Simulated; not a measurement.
# Timings for C7H4O: r²SCAN, CCSD(T) and more

C7H4O (SMILES C#CC=C=C=CC=O) has 12 atoms, and is taken here as neutral and with spin multiplicity 1. A run at the CCSD(T)/def2-SVP level (132 basis functions) finished in 19 s, on 4 threads of an Arm Neoverse V1.

Neighbour distances: C–O 1.21 Å, C–C 1.21 to 1.47 Å, C–H 1.07 to 1.12 Å. Single points, run with an electronic-structure code. Each one ran with 4 threads of an Arm Neoverse V1.
- MP2 (def2-TZVPP, 304 functions; 8 frozen orbitals): 6.6 s; energy −343.50763 hartree, correlation energy −1.28611 hartree
- CCSD(T) (def2-SVP, 132 functions; 8 frozen orbitals): 19 s; energy −342.98021 hartree, correlation energy −1.14948 hartree

No cost ratio is given, since the runs differ in settings.

Another geometry was used too. Neighbour distances: C–O 1.21 Å, C–C 1.20 to 1.46 Å, C–H 1.05 to 1.11 Å. Single point, run with an electronic-structure code. Settings: def2-SVP (132 functions); no search from other starts. r²SCAN-D4 took 1.4 s on 4 threads of an Arm Neoverse V1. Result: energy −343.74145 hartree.

The CCSD(T)/def2-SVP run was launched with `dft run input.yaml --threads 4 --pin off --max-ram 7830MiB --events-out events.jsonl --progress --plain --runs-dir runs`.

Each time is the wall time of a single run on a host shared with other jobs, which makes it rough. The program was a development build of December 2026, and later builds may differ in speed. Unless noted, its times include a search for a lower state from other starts. The results hold for the settings shown, and need not be converged.
